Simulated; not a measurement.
# What HF and r²SCAN cost for C3H11BKN

C3H11BKN has 17 atoms, and is taken here as neutral and with spin multiplicity 1. A run at the r²SCAN-D4/def2-SVP level (149 basis functions) needed 3.9 s, on 2 threads of an Intel Xeon Platinum 8488C (Sapphire Rapids).

Neighbour distances include: K–N 2.52 Å, K–C 2.85 to 3.29 Å, K–B 2.57 Å, C–N 1.45 Å. Single points, run with an electronic-structure code. Hardware for each run: 2 threads of an Intel Xeon Platinum 8488C (Sapphire Rapids).
- r²SCAN-D4 (def2-SVP, 149 functions; no search from other starts): 3.9 s; energy −800.10575 hartree
- HF (STO-3G, 49 functions): 0.51 s; energy −789.85912 hartree

No cost ratio is given, since the runs differ in settings.

The r²SCAN-D4/def2-SVP run was launched with `dft run input.yaml --threads 2 --pin off --max-ram 4350MiB --events-out events.jsonl --progress --plain --runs-dir runs`.

Each time is the wall time of a single run on a host shared with other jobs, which makes it rough. The program was a development build of December 2026, and later builds may differ in speed. Unless noted, its times include a search for a lower state from other starts. Results belong to these settings; their convergence is not shown here.
